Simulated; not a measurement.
# The cost of calculations on C7H17P

C7H17P has 25 atoms, and is taken here with a charge of +1 and with spin multiplicity 2. A run at the r²SCANh-D3(BJ)-ATM/6-31G level (110 basis functions) took 5.5 s, on 4 threads of an AMD EPYC 7R13 (Zen 3). Every run below took under a minute.

Neighbour distances: C–P 1.85 to 1.86 Å, C–C 1.52 Å, C–H 1.09 to 1.10 Å. Single points, computed with an electronic-structure code. Settings: 6-31G (110 functions); unrestricted. Each one ran with 4 threads of an AMD EPYC 7R13 (Zen 3).

| Method | Energy (hartree) | Wall time |
| --- | --- | --- |
| B97M-V | −617.84525 | 11 s |
| r²SCANh-D3(BJ)-ATM | −617.71653 | 5.5 s |

No cost ratio is given, because of searches for a lower state.

The r²SCANh-D3(BJ)-ATM run was launched with `dft run in.yaml --threads 4 --pin off --events-out ev --progress --plain --max-ram 46080MiB --backend cpu`.

Each time is the wall time of a single run on a host shared with other jobs, which makes it rough. The times of the program are those of a development build of December 2026. Unless noted, its times include a search for a lower state from other starts. Results belong to these settings; their convergence is not shown here.
